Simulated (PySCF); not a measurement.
# The cost of calculations on C3H8O2Si

C3H8O2Si (SMILES C=COC[SiH2]O) has 14 atoms, and is taken here as neutral and with spin multiplicity 1. An NMR calculation at the B3LYP/pcSseg-1 level (149 basis functions) took 23 s in PySCF, on 1 thread of an Arm Neoverse N1. Every run below took under a minute.

Neighbour distances include: Si–O 1.66 Å, Si–C 1.89 Å, C–O 1.35 to 1.42 Å, C–C 1.34 Å. NMR calculations, run with PySCF 2.14.0 (with in-house routines). Settings: pcSseg-1 (149 functions); density fitting. Each run used 1 thread of an Arm Neoverse N1.

| Method | Mean C shielding (ppm) | Mean H shielding (ppm) | HOMO–LUMO gap (eV) | Wall time |
| --- | --- | --- | --- | --- |
| LDA | 75.4 | 26.57 | 5.24 | 25 s |
| PBE | 79.0 | 27.09 | 5.29 | 31 s |
| B3LYP | 76.4 | 27.37 | 6.98 | 23 s |
| LC-ωPBE | 83.4 | 27.27 | 12.48 | 36 s |
| PBE0 | 82.2 | 27.20 | 7.47 | 20 s |

With matching settings and hardware, PBE0 took about 0.64 times as long as PBE. A ratio under one can come from fewer iterations or a quieter host.

Times are wall-clock times, each measured once on a host shared with other jobs, which makes it rough. The results hold for the settings shown, and need not be converged.
